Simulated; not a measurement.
# SnGeHBrF2: results and run times by method

SnGeHBrF2 has 6 atoms, and is taken here as neutral and with spin multiplicity 1. A run at the CCSD(T)/def2-SVP level (123 basis functions) took 17 s, on 2 threads of an Intel Xeon 6975P-C (Granite Rapids). Every run below took under a minute.

Neighbour distances include: Sn–Br 2.79 Å, Ge–Br 2.68 Å, Sn–F 2.23 Å, Ge–F 1.78 to 1.95 Å. Single points, run with an electronic-structure code. Settings: core potential. Hardware for each run: 2 threads of an Intel Xeon 6975P-C (Granite Rapids).

| Method | Basis | Energy (hartree) | Correlation energy (hartree) | Wall time | Notes |
| --- | --- | --- | --- | --- | --- |
| MP2 | def2-TZVPP (222 functions) | −5062.14915 | −1.32304 | 6.0 s | 24 frozen orbitals |
| CCSD(T) | def2-SVP (123 functions) | −5060.93208 | −0.94844 | 17 s | 24 frozen orbitals |

No ratio is drawn from the two times, since the runs differ in settings.

Another geometry was used too. Neighbour distances include: Sn–Br 3.06 Å, Ge–Br 2.57 Å, Sn–F 2.32 Å, Ge–F 1.83 to 2.21 Å. Single point, computed with an electronic-structure code. Settings: def2-SVP (123 functions); no search from other starts; core potential. r²SCAN-D4 took 1.4 s on 2 threads of an Intel Xeon 6975P-C (Granite Rapids). Result: energy −5065.08599 hartree, HOMO–LUMO gap 1.77 eV.

The CCSD(T)/def2-SVP run was launched with `dft run input.yaml --threads 2 --pin off --max-ram 4350MiB --events-out events.jsonl --progress --plain --runs-dir runs`.

Each time is the wall time of a single run on a host shared with other jobs, which makes it rough. The program was a development build of December 2026, and later builds may differ in speed. Unless noted, its times include a search for a lower state from other starts. Results belong to these settings; their convergence is not shown here.
